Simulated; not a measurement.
# How long does PBE0 take for C2H2Li?

C2H2Li (SMILES [LiH-][C]#C) has 5 atoms, and is taken here with a charge of −1 and with spin multiplicity 3, which need not be its ground state. A run at the PBE0/def2-TZVPD level (109 basis functions) took 58 s, on 2 threads of an Intel Xeon at 2.5 GHz (Skylake/Cascade Lake). Every run below took under a minute.

Neighbour distances: C–C 1.23 Å, Li–C 2.02 Å, C–H 1.07 Å, Li–H 1.72 Å. Single point, computed with an electronic-structure code. Settings: def2-TZVPD (109 functions); unrestricted. PBE0 took 58 s on 2 threads of an Intel Xeon at 2.5 GHz (Skylake/Cascade Lake). Result: energy −84.64458 hartree.

Another geometry was used too. Neighbour distances: C–C 1.21 Å, Li–C 1.97 Å, C–H 1.08 Å, Li–H 1.49 Å. Single point, computed with an electronic-structure code. Settings: def2-SVPD (68 functions); unrestricted; no search from other starts. r²SCAN-D4 took 3.3 s on 2 threads of an Intel Xeon at 2.5 GHz (Skylake/Cascade Lake). Result: energy −84.61106 hartree.

The PBE0/def2-TZVPD run was launched with `dft run input.yaml --threads 2 --pin off --max-ram 4350MiB --events-out events.jsonl --progress --plain --runs-dir runs`.

Each time is the wall time of a single run on a shared host, where other jobs can slow it. The program was a development build of December 2026, and later builds may differ in speed. Unless noted, its times include a search for a lower state from other starts. The results hold for the settings shown, and need not be converged.
